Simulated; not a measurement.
The cost of calculations on C3H9NZn

C3H9NZn has 14 atoms, and is taken here as neutral and with spin multiplicity 1. A run at the CCSD(T)/def2-SVP level (132 basis functions) took 41 s, on 2 threads of an Arm Neoverse V2. Every run below took under a minute.

Neighbour distances include: Zn–N 2.28 Å, C–N 1.41 Å, C–C 1.34 to 1.49 Å, Zn–H 1.57 Å. Single points, run with an electronic-structure code. Each one ran with 2 threads of an Arm Neoverse V2.

Method   Basis                       Energy (hartree)  Correlation energy (hartree)  Wall time  Notes
MP2      def2-TZVPP (314 functions)  −1952.69763       −1.58489                      11 s       9 frozen orbitals
CCSD(T)  def2-SVP (132 functions)    −1951.71720       −1.04175                      41 s       9 frozen orbitals

No ratio is drawn from the two times, since the runs differ in settings.

Another geometry was used too. Neighbour distances include: Zn–N 2.32 Å, C–N 1.42 Å, C–C 1.33 to 1.50 Å, Zn–H 1.50 to 1.51 Å. Single point, computed with an electronic-structure code. Settings: def2-SVP (132 functions); no search from other starts. r²SCAN-D4 took 2.7 s on 2 threads of an Arm Neoverse V2. Result: energy −1953.32707 hartree, HOMO–LUMO gap 5.22 eV.

The CCSD(T)/def2-SVP run was launched with:
    dft run input.yaml --threads 2 --pin off --max-ram 6090MiB --events-out events.jsonl --progress --plain --runs-dir runs

Times are wall-clock times, each measured once on a shared host, where other jobs can slow it. The times of the program are those of a development build of December 2026. Unless noted, its times include a search for a lower state from other starts. The results hold for the settings shown, and need not be converged.
